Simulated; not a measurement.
# What r²SCAN and HSE06 cost for Sr8Ti8CO23

The system is a supercell of composition Sr8Ti8CO23. A run at the HSE06 level (40 atoms, 1×1×1 shifted k mesh) took 1.9 min, on 7 threads of an Arm Neoverse V2. Every run below took under five minutes.

Cell: 40 atoms, edges of 7.783 Å, angles of 90°, 11.79 Å³ per atom. Single points with forces, populations and analysis of states, computed with an electronic-structure code. Settings: a 1×1×1 shifted k mesh; no spin polarisation; symmetry off. Each one ran with 7 threads of an Arm Neoverse V2.
- r²SCAN (plane waves to 500 eV with PAW): 16 s; gap 0.08 eV, largest force 0.132 eV/Å
- HSE06 (plane waves to 420 eV with PAW): 1.9 min; gap 1.35 eV, largest force 0.500 eV/Å

No ratio is drawn from the two times, since the runs differ in settings.

The HSE06 run was launched with `dft run in.yaml --threads 7 --pin off --max-ram 13300MiB --runs-dir r --events-out ev --progress --plain`.

Times are wall-clock times, each measured once on a shared host, where other jobs can slow it. The program was a development build of December 2026, and later builds may differ in speed. Gaps lie between the cell's highest filled and lowest empty level on the k mesh. The 1×1×1 mesh is coarse, and a denser one would cost more. The results hold for the settings shown, and need not be converged.
